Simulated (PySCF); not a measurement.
What PBE and CCSD(T) cost for LaNH2F2

LaNH2F2 has 6 atoms, and is taken here as neutral and with spin multiplicity 1. A run at the CCSD(T)/def2-TZVPP level (177 basis functions) took 2.9 min in PySCF, on 8 threads of an Intel Xeon Platinum 8488C (Sapphire Rapids). Every run below took under five minutes.

Neighbour distances: La–F 2.16 Å, La–N 2.29 Å, N–H 1.01 Å. Single points, computed with PySCF 2.14.0. Settings: def2-TZVPP (177 functions); density fitting; core potential. Each one ran with 8 threads of an Intel Xeon Platinum 8488C (Sapphire Rapids).

Method     Energy (hartree)  Correlation energy (hartree)  HOMO–LUMO gap (eV)  Dipole (D)  Wall time  Notes
PBE-D4     −287.31393        –                             3.17                2.89        3.9 s
SVWN5      −285.75752        –                             3.26                2.95        2.7 s
r²SCAN-D4  −287.44758        –                             3.92                2.94        5.1 s
B3LYP-D4   −287.56806        –                             4.58                2.98        3.3 s
PBE0-D4    −287.28707        –                             5.13                2.99        2.9 s
ωB97M-V    −287.39147        –                             8.48                2.95        12 s
PBE-QIDH   −287.18999        –                             –                   –           3.6 s      3 frozen orbitals
MP2        −286.93246        −0.97589                      –                   –           1.6 s      3 frozen orbitals
CCSD(T)    −286.97165        −1.01509                      –                   –           2.9 min    3 frozen orbitals

With matching settings and hardware, ωB97M-V took about 3.0 times as long as PBE-D4, PBE-QIDH about as long and CCSD(T) about 45 times. No ratio to PBE-D4 is drawn for PBE0-D4 or MP2, because of a very short run. MP2 gives 96 % of the correlation energy of CCSD(T).

The CCSD(T) run was launched with:
    python input.py

Each time is the wall time of a single run on a host shared with other jobs, which makes it rough. Results belong to these settings; their convergence is not shown here.
